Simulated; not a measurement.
# Timings for C3H5N: PBE and ωB97X-V

C3H5N has 9 atoms, and is taken here with a charge of +1 and with spin multiplicity 2. A run at the ωB97X-V/aug-cc-pVTZ level (299 basis functions) took 55 s, on 2 threads of an Arm Neoverse V2. Every run below took under a minute.

Neighbour distances: C–N 1.28 to 1.48 Å, C–C 1.50 to 1.55 Å, C–H 1.09 Å. Single point with forces, computed with an electronic-structure code. Settings: ANO-RCC-VTZP (190 functions); unrestricted. PBE took 9.5 s on 2 threads of an Arm Neoverse V2. Result: energy −171.58622 hartree.

Another geometry was used too. Neighbour distances: C–N 1.30 to 1.47 Å, C–C 1.49 to 1.58 Å, C–H 1.03 to 1.14 Å. The geometry need not be a minimum. Single point with forces, computed with an electronic-structure code. Settings: aug-cc-pVTZ (299 functions); unrestricted. ωB97X-V took 55 s on 2 threads of an Arm Neoverse V2. Result: energy −171.66039 hartree.

The ωB97X-V/aug-cc-pVTZ run was launched with `dft run in.yaml --threads 2 --pin off --events-out ev --progress --plain --max-ram 4352MiB`.

Each time is the wall time of a single run on a host shared with other jobs, which makes it rough. The times of the program are those of a development build of December 2026. Unless noted, its times include a search for a lower state from other starts. The results hold for the settings shown, and need not be converged.
